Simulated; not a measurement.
# Timings for Sr3Tl2: LDA and r²SCAN

The system is a slab of composition Sr3Tl2. A run at the r²SCAN level (5 atoms, 9×9×3 k mesh) needed 52 s, on 1 thread of an Intel Xeon Platinum 8488C (Sapphire Rapids). Every run below took under five minutes.

Cell: 5 atoms, edges of 4.067, 4.067 and 23.135 Å, angles of 90°. Single points with forces and stress, computed with an electronic-structure code. Settings: no spin polarisation. Each one ran with 1 thread of an Intel Xeon Platinum 8488C (Sapphire Rapids).

| Method | Basis | k mesh | Gap (eV) | Largest force (eV/Å) | Wall time | Notes |
| --- | --- | --- | --- | --- | --- | --- |
| LDA | PAW, 420 eV | 9×9×1 | none | 0.550 | 17 s | also fields on a grid |
| r²SCAN | PAW, 500 eV | 9×9×3 | none | 0.427 | 52 s |  |

No cost ratio is given, since the runs differ in settings.

The starting cell is the same as above. Relaxation of the atoms, run with an electronic-structure code. Further output: fields on a grid. Settings: plane waves to 500 eV with PAW; a 9×9×1 k mesh; no spin polarisation. r²SCAN took 2.6 min on 1 thread of an Intel Xeon Platinum 8488C (Sapphire Rapids). Result: no gap.

The r²SCAN (single point) run was launched with `dft run input.yaml --threads 1 --pin off --max-ram 3072MiB --backend cpu --events-out ev --progress --plain --runs-dir out`.

Each time is the wall time of a single run on a host shared with other jobs, which makes it rough. The program was a development build of December 2026, and later builds may differ in speed. The results hold for the settings shown, and need not be converged.
